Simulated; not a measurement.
# Timings for Ag2Ge: PBE, RPA@PBE and more

Ag2Ge has 3 atoms, and is taken here as neutral and with spin multiplicity 5, which need not be its ground state. A run at the RPA@PBE/def2-TZVP level (128 basis functions) finished in 5.5 s, on 4 threads of an Arm Neoverse V1, building on an earlier run. Every run below took under a minute.

Neighbour distances: Ag–Ag 2.80 Å, Ag–Ge 2.66 Å. Single points, computed with an electronic-structure code. Settings: unrestricted. Each one ran with 4 threads of an Arm Neoverse V1.

| Method | Basis | Energy (hartree) | Correlation energy (hartree) | Wall time | Notes |
| --- | --- | --- | --- | --- | --- |
| BLYP-D4 | def2-TZVP (128 functions) | −2370.91166 | – | 2.5 s | no search from other starts; core potential; started from an earlier run |
| PBE-D4 | def2-TZVP (128 functions) | −2370.62676 | – | 2.3 s | no search from other starts; core potential; started from an earlier run |
| r²SCAN-D4 | def2-TZVP (128 functions) | −2370.99813 | – | 6.5 s | no search from other starts; core potential; started from an earlier run |
| HF | STO-3G (72 functions) | −12344.87469 | – | 15 s | no search from other starts |
| CAM-B3LYP-D4 | def2-TZVP (128 functions) | −2370.95048 | – | 5.0 s | no search from other starts; core potential; started from an earlier run |
| PBE0-D4 | def2-TZVP (128 functions) | −2370.63872 | – | 13 s | core potential; started from an earlier run |
| r²SCANh-D4 | def2-TZVP (128 functions) | −2370.95799 | – | 8.0 s | no search from other starts; core potential; started from an earlier run |
| PBE-QIDH | def2-TZVP (128 functions) | −2370.04676 | – | 8.0 s | 9 frozen orbitals; no search from other starts; core potential; started from an earlier run |
| RPA@PBE | def2-TZVP (128 functions) | −2369.03628 | −1.55175 | 5.5 s | 9 frozen orbitals; no search from other starts; core potential; started from an earlier run |

No ratio to PBE-D4/def2-TZVP is drawn for the higher levels, because of different settings or a start from an earlier run. ⟨S²⟩ of the unrestricted determinant reaches 6.46, against 6.00 for a pure spin state.

The RPA@PBE/def2-TZVP run was launched with `dft run in.yaml --threads 4 --pin off --events-out ev --progress --plain --max-ram 3916MiB`.

Each time is the wall time of a single run on a shared host, where other jobs can slow it. The program was a development build of December 2026, and later builds may differ in speed. Unless noted, its times include a search for a lower state from other starts. The results hold for the settings shown, and need not be converged.
